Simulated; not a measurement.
# C6H4ClNO at 2 levels of theory: results, times and hardware

C6H4ClNO (SMILES CC#Cc1cnc(Cl)o1) has 13 atoms, and is taken here as neutral and with spin multiplicity 1. A run at the r²SCAN-D4/def2-SVP level (150 basis functions) took 2.0 s, on 4 threads of an Arm Neoverse V1. Every run below took under ten seconds.

Neighbour distances include: C–Cl 1.68 Å, C–O 1.34 to 1.37 Å, C–N 1.29 to 1.36 Å, C–C 1.20 to 1.44 Å. Single points, computed with an electronic-structure code. Each run used 4 threads of an Arm Neoverse V1.
- r²SCAN-D4 (def2-SVP, 150 functions; no search from other starts): 2.0 s; energy −820.50096 hartree
- HF (STO-3G, 53 functions): 0.26 s; energy −808.82132 hartree

No ratio is drawn from the two times, since the runs differ in settings.

The r²SCAN-D4/def2-SVP run was launched with `dft run input.yaml --threads 4 --pin off --max-ram 7830MiB --events-out events.jsonl --progress --plain --runs-dir runs`.

Times are wall-clock times, each measured once on a shared host, where other jobs can slow it. The program was a development build of December 2026, and later builds may differ in speed. Unless noted, its times include a search for a lower state from other starts. The results hold for the settings shown, and need not be converged.
